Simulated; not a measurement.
# What PBE and PBE0 cost for CH3AgOSi

CH3AgOSi has 7 atoms, and is taken here as neutral and with spin multiplicity 3, which need not be its ground state. A run at the PBE0-D4/def2-TZVP level (157 basis functions) took 25 s, on 4 threads of an Arm Neoverse V2. Every run below took under a minute.

Neighbour distances: Ag–Si 2.43 Å, Ag–C 2.13 Å, C–O 1.13 Å, Si–H 1.50 Å. Single points, run with an electronic-structure code. Settings: def2-TZVP (157 functions); unrestricted; no search from other starts; core potential. Each run used 4 threads of an Arm Neoverse V2.

| Method | Energy (hartree) | Wall time | Notes |
| --- | --- | --- | --- |
| PBE-D4 | −551.29662 | 8.5 s | started from an earlier run |
| r²SCAN-D4 | −551.52304 | 24 s | started from an earlier run |
| PBE0-D4 | −551.29759 | 25 s |  |

No ratio to PBE-D4 is drawn for r²SCAN-D4 or PBE0-D4, because of different settings or a start from an earlier run.

The PBE0-D4 run was launched with `dft run in.yaml --threads 4 --pin off --events-out ev --progress --plain --max-ram 3916MiB`.

Times are wall-clock times, each measured once on a shared host, where other jobs can slow it. The times of the program are those of a development build of December 2026. Results belong to these settings; their convergence is not shown here.
